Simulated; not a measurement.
# C3H15CeSi3: results and run times by method

C3H15CeSi3 has 22 atoms, and is taken here as neutral and with spin multiplicity 2. A run at the MP2/def2-SVP level (249 basis functions) needed 3.4 min, on 4 threads of an Intel Xeon at 2.5 GHz, building on an earlier run.

Neighbour distances include: Ce–Si 3.16 to 3.66 Å, Ce–C 2.46 to 2.47 Å, Si–C 1.83 to 1.86 Å, Ce–H 2.53 Å. Single points, run with an electronic-structure code. Settings: unrestricted; no search from other starts; core potential; started from an earlier run. Each run used 4 threads of an Intel Xeon at 2.5 GHz.

| Method | Basis | Energy (hartree) | Correlation energy (hartree) | Dipole (D) | Wall time | Notes |
| --- | --- | --- | --- | --- | --- | --- |
| PBE-D4 | def2-SVP (249 functions) | −1465.83196 | – | – | 70 s |  |
| r²SCAN-D4 | def2-TZVP (387 functions) | −1466.88849 | – | 2.04 | 14 min | also forces |
| HF | def2-TZVP (387 functions) | −1462.78241 | – | – | 15 min |  |
| PBE0-D4 | def2-SVP (249 functions) | −1465.94251 | – | – | 2.2 min |  |
| MP2 | def2-SVP (249 functions) | −1463.96153 | −1.62158 | – | 3.4 min | 22 frozen orbitals |

No ratio to PBE-D4/def2-SVP is drawn for r²SCAN-D4/def2-TZVP, PBE0-D4/def2-SVP or MP2/def2-SVP, because of different settings or a start from an earlier run.

The MP2/def2-SVP run was launched with `dft run in.yaml --threads 4 --pin off --events-out ev --progress --plain --max-ram 6963MiB`.

Each time is the wall time of a single run on a host shared with other jobs, which makes it rough. The times of the program are those of a development build of December 2026. Results belong to these settings; their convergence is not shown here.
